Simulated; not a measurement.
# Timings for CHGaO: PBE, CCSDT(Q) and more

CHGaO has 4 atoms, and is taken here as neutral and with spin multiplicity 3, which need not be its ground state. A run at the CCSDT(Q)/cc-pVDZ level (60 basis functions) took 4.2 min, on 1 thread of an Arm Neoverse N1. Every run below took under five minutes.

Neighbour distances: Ga–O 1.65 Å, Ga–C 1.94 Å, C–H 1.11 Å. Single points, computed with an electronic-structure code. Hardware for each run: 1 thread of an Arm Neoverse N1.

| Method | Basis | Energy (hartree) | Correlation energy (hartree) | Dipole (D) | Wall time | Notes |
| --- | --- | --- | --- | --- | --- | --- |
| PBE | cc-pVDZ (60 functions) | −2038.16837 | – | – | 8.5 s | unrestricted |
| r²SCAN | cc-pVDZ (60 functions) | −2038.51759 | – | 3.89 | 35 s | unrestricted; also forces |
| HF | cc-pVDZ (60 functions) | −2036.37678 | – | – | 13 s | unrestricted |
| B3LYP | cc-pVDZ (60 functions) | −2038.62849 | – | – | 5.5 s | unrestricted |
| BHLYP | cc-pVDZ (60 functions) | −2038.48511 | – | – | 7.5 s | unrestricted |
| ωB97M-V | cc-pVDZ (60 functions) | −2038.43275 | – | 4.40 | 26 s | unrestricted; also forces |
| PBE-QIDH | cc-pVDZ (60 functions) | −2037.75382 | – | – | 22 s | 16 frozen orbitals; unrestricted |
| MP2 | 6-31G* (67 functions) | −2036.45738 | −0.34443 | – | 28 s | 16 frozen orbitals; restricted open-shell; also forces |
| RPA@PBE | cc-pVDZ (60 functions) | −2036.88695 | −0.57222 | – | 16 s | 16 frozen orbitals; unrestricted |
| CCSD(T) | cc-pVDZ (60 functions) | −2036.75062 | −0.38054 | – | 64 s | 16 frozen orbitals; restricted open-shell; also forces |
| CCSDT(Q) | cc-pVDZ (60 functions) | −2036.75524 | −0.37845 | – | 4.2 min | 16 frozen orbitals; unrestricted |

No ratio to PBE/cc-pVDZ is drawn for the higher levels, because of different settings or searches for a lower state. ⟨S²⟩ of the unrestricted determinant reaches 2.36, against 2.00 for a pure spin state. The T1 diagnostic reaches 0.083, so coupled cluster is less dependable here than usual.

The CCSDT(Q)/cc-pVDZ run was launched with `dft run in.yaml --threads 1 --pin off --events-out ev --progress --plain --max-ram 2393MiB`.

Each time is the wall time of a single run on a host shared with other jobs, which makes it rough. The program was a development build of December 2026, and later builds may differ in speed. Unless noted, its times include a search for a lower state from other starts. The results hold for the settings shown, and need not be converged.
